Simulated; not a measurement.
# What r²SCAN and CCSD(T) cost for Ga2N2H3Br

Ga2N2H3Br (SMILES [NH2][Ga]([Br])[NH][Ga]) has 8 atoms, and is taken here as neutral and with spin multiplicity 1. A run at the CCSD(T)/def2-SVP level (139 basis functions) needed 74 s, on 2 threads of an Intel Xeon at 2.5 GHz (Skylake/Cascade Lake). Every run below took under five minutes.

Neighbour distances: Ga–Br 2.31 Å, Ga–N 1.80 to 1.90 Å, N–H 1.01 to 1.02 Å. Single points, computed with an electronic-structure code. Each run used 2 threads of an Intel Xeon at 2.5 GHz (Skylake/Cascade Lake).
- PBE0 (def2-SVPD, 181 functions; also forces): 19 s; energy −6533.49979 hartree, HOMO–LUMO gap 5.43 eV, dipole 3.07 D
- MP2 (def2-TZVPP, 248 functions; 29 frozen orbitals): 27 s; energy −6530.86744 hartree, correlation energy −1.12384 hartree
- CCSD(T) (def2-SVP, 139 functions; 29 frozen orbitals): 74 s; energy −6529.79812 hartree, correlation energy −1.00408 hartree

No ratio to PBE0/def2-SVPD is drawn for MP2/def2-TZVPP or CCSD(T)/def2-SVP, since the runs differ in settings.

Another geometry was used too. Neighbour distances: Ga–Br 2.28 Å, Ga–N 1.84 to 1.96 Å, N–H 1.01 to 1.02 Å. Single point, run with an electronic-structure code. Settings: def2-SVP (139 functions); no search from other starts. r²SCAN-D4 took 7.2 s on 2 threads of an Intel Xeon at 2.5 GHz (Skylake/Cascade Lake). Result: energy −6534.32349 hartree.

The CCSD(T)/def2-SVP run was launched with `dft run input.yaml --threads 2 --pin off --max-ram 4350MiB --events-out events.jsonl --progress --plain --runs-dir runs`.

Each time is the wall time of a single run on a host shared with other jobs, which makes it rough. The times of the program are those of a development build of December 2026. Unless noted, its times include a search for a lower state from other starts. Results belong to these settings; their convergence is not shown here.
